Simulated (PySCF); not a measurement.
# The cost of calculations on C8H9F3

C8H9F3 (SMILES CCC1=CCC=C1C(F)(F)F) has 20 atoms, and is taken here as neutral and with spin multiplicity 1. An NMR calculation at the B3LYP/pcSseg-1 level (232 basis functions) took 47 s in PySCF, on 1 thread of an Arm Neoverse V1. Every run below took under a minute.

Neighbour distances: C–F 1.34 to 1.35 Å, C–C 1.34 to 1.53 Å, C–H 1.07 to 1.09 Å. NMR calculation, computed with PySCF 2.14.0 (with in-house routines). Settings: pcSseg-1 (232 functions); density fitting; continuum solvent, cyclohexane. B3LYP took 47 s on 1 thread of an Arm Neoverse V1. Result: mean C shielding 79.7 ppm, mean H shielding 28.58 ppm, HOMO–LUMO gap 5.32 eV.

Another geometry was used too. Neighbour distances: C–F 1.34 Å, C–C 1.35 to 1.53 Å, C–H 1.08 to 1.09 Å. NMR calculation, run with PySCF 2.14.0 (with in-house routines). Settings: pcSseg-1 (232 functions); density fitting; continuum solvent, benzene. HCTH407 took 26 s on 1 thread of an Arm Neoverse V1. Result: mean C shielding 84.9 ppm, mean H shielding 28.32 ppm, HOMO–LUMO gap 3.82 eV.

Times are wall-clock times, each measured once on a shared host, where other jobs can slow it. Results belong to these settings; their convergence is not shown here.
